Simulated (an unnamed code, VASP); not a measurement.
# Timings for Cd9S9: PBE, HSE06 and more

The system is a supercell of composition Cd9S9. A run at the HSE06 level (18 atoms, 6×6×1 k mesh) took 1.9 min in the unnamed code, on 4 threads of an Intel Xeon 6975P-C (Granite Rapids).

Cell: 18 atoms, edges of 4.191, 4.191 and 30.797 Å, angles of 90°, 90° and 120°, 26.03 Å³ per atom. Single points with fields on a grid, run with the unnamed code. Settings: plane waves to 420 eV with PAW (an earlier set); no spin polarisation. Each run used 4 threads of an Intel Xeon 6975P-C (Granite Rapids).
- PBE (9×9×1 mesh; also forces): 12 s; gap 1.04 eV
- HSE06 (6×6×1 mesh): 1.9 min; gap 2.04 eV

No ratio is drawn from the two times, since the runs differ in settings.

Another structure of this composition: 18 atoms, edges of 4.138, 4.138 and 30.408 Å, angles of 90°, 90° and 120°, 25.05 Å³ per atom. Single point with forces, stress and fields on a grid, computed with VASP 6.6.1. Settings: plane waves to 440 eV with PAW (Cd, S); a 6×6×2 k mesh; no spin polarisation. r²SCAN+rVV10 result: gap 1.51 eV, pressure 0.2 GPa.

The HSE06 run was launched with `dft run input.yaml --threads 4 --pin off --max-ram 10240MiB --backend cpu --events-out ev --progress --plain --runs-dir out`.

Times are wall-clock times, each measured once on a shared host, where other jobs can slow it. The times of the unnamed code are those of a development build of December 2026. Gaps lie between the cell's highest filled and lowest empty level on the k mesh. The results hold for the settings shown, and need not be converged.
